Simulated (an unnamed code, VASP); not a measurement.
# The cost of calculations on Cs3YO3

The system is a crystal of composition Cs3YO3. A relaxation of cell and atoms at the r²SCAN+rVV10 level (7 atoms, 4×4×4 k mesh) needed 2.0 min in the unnamed code, on 4 threads of an Arm Neoverse N1.

Starting cell: 7 atoms, space group R3m, edges of 5.903 Å, angles of 105.9°, 25.15 Å³ per atom. Relaxation of cell and atoms, computed with the unnamed code. Further output: fields on a grid. Settings: plane waves to 500 eV with PAW; a 4×4×4 k mesh; no spin polarisation. r²SCAN+rVV10 took 2.0 min on 4 threads of an Arm Neoverse N1. Result: relaxed volume 24.48 Å³/atom, gap 2.97 eV.

The cell is the same as at the start above. Single point with forces and stress, run with VASP 6.6.1. Settings: plane waves to 600 eV with PAW (Cs_sv, O, Y_sv); a 4×4×4 k mesh; no spin polarisation; PBEsol. Result: gap 2.25 eV, pressure 0.1 GPa, largest force 0.041 eV/Å.

The r²SCAN+rVV10 run was launched with `dft run input.yaml --threads 4 --pin off --max-ram 4608MiB --backend cpu --events-out ev --progress --plain --runs-dir out`.

Each time is the wall time of a single run on a host shared with other jobs, which makes it rough. The times of the unnamed code are those of a development build of December 2026. Gaps are read on the k mesh, which can miss the band edges. The results hold for the settings shown, and need not be converged.
